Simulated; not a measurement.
KPtCl3 at 2 levels of theory: results, times and hardware

The system is a periodic cell of composition KPtCl3. A run at the r²SCAN level (10 atoms, 6×6×8 k mesh) finished in 13 min, on 1 thread of an Intel Xeon at 2.5 GHz (Skylake/Cascade Lake).

Cell: 10 atoms, edges of 7.042, 7.042 and 4.974 Å, angles of 90°, 24.67 Å³ per atom. Single points with forces, stress, bands on a path, DOS, Bader charges and populations, computed with an electronic-structure code. Settings: a 6×6×8 k mesh; no spin polarisation. Hardware for each run: 1 thread of an Intel Xeon at 2.5 GHz (Skylake/Cascade Lake).

Method  Basis        Gap (eV)  Pressure (GPa)  Largest force (eV/Å)  Wall time  Notes
PBE     PAW, 420 eV  none      0.0             0.000                 8.4 min
r²SCAN  PAW, 500 eV  none      −1.5            0.005                 13 min     also fields on a grid

No cost ratio is given, since the runs differ in settings.

The r²SCAN run was launched with:
    dft run input.yaml --threads 1 --pin off --max-ram 2560MiB --backend cpu --events-out ev --progress --plain --runs-dir out

Each time is the wall time of a single run on a host shared with other jobs, which makes it rough. The times of the program are those of a development build of December 2026. The results hold for the settings shown, and need not be converged.
